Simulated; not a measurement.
# How long does r²SCAN take for BGe2H4Cl?

BGe2H4Cl has 8 atoms, and is taken here as neutral and with spin multiplicity 1. A run at the r²SCAN-D4/def2-SVP level (116 basis functions) finished in 2.1 s, on 2 threads of an Arm Neoverse V2. Every run below took under ten seconds.

Neighbour distances include: Ge–Cl 2.23 Å, B–Ge 2.02 to 2.03 Å, B–Cl 1.97 Å, Ge–H 1.50 to 1.51 Å. Single points, run with an electronic-structure code. Each one ran with 2 threads of an Arm Neoverse V2.
- r²SCAN-D4 (def2-SVP, 116 functions; no search from other starts): 2.1 s; energy −4640.69673 hartree
- HF (STO-3G, 54 functions): 0.30 s; energy −4584.78954 hartree

No ratio is drawn from the two times, since the runs differ in settings.

The r²SCAN-D4/def2-SVP run was launched with `dft run input.yaml --threads 2 --pin off --max-ram 4350MiB --events-out events.jsonl --progress --plain --runs-dir runs`.

Times are wall-clock times, each measured once on a host shared with other jobs, which makes it rough. The program was a development build of December 2026, and later builds may differ in speed. Unless noted, its times include a search for a lower state from other starts. Results belong to these settings; their convergence is not shown here.
